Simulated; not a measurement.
What PBE and HSE06 cost for Ge3Te3

Ge3Te3 has 6 atoms, and is taken here with a charge of +1 and with spin multiplicity 2. A run at the HSE06-D4/def2-SVP level (174 basis functions) took 12 s, on 4 threads of an Intel Xeon at 2.6 GHz, building on an earlier run.

Neighbour distances: Ge–Te 2.53 to 2.81 Å. Single points, computed with an electronic-structure code. Settings: def2-SVP (174 functions); unrestricted; no search from other starts; core potential. Each run used 4 threads of an Intel Xeon at 2.6 GHz.

Method    Energy (hartree)  Wall time  Notes
PBE-D4    −7033.27796       10 s       started from an earlier run
HSE06-D4  −7033.46048       12 s       started from an earlier run
PBE0-D4   −7033.45995       18 s

No ratio to PBE-D4 is drawn for HSE06-D4 or PBE0-D4, because of different settings or a start from an earlier run.

The HSE06-D4 run was launched with:
    dft run in.yaml --threads 4 --pin off --events-out ev --progress --plain --max-ram 4787MiB

Times are wall-clock times, each measured once on a host shared with other jobs, which makes it rough. The times of the program are those of a development build of December 2026. Results belong to these settings; their convergence is not shown here.
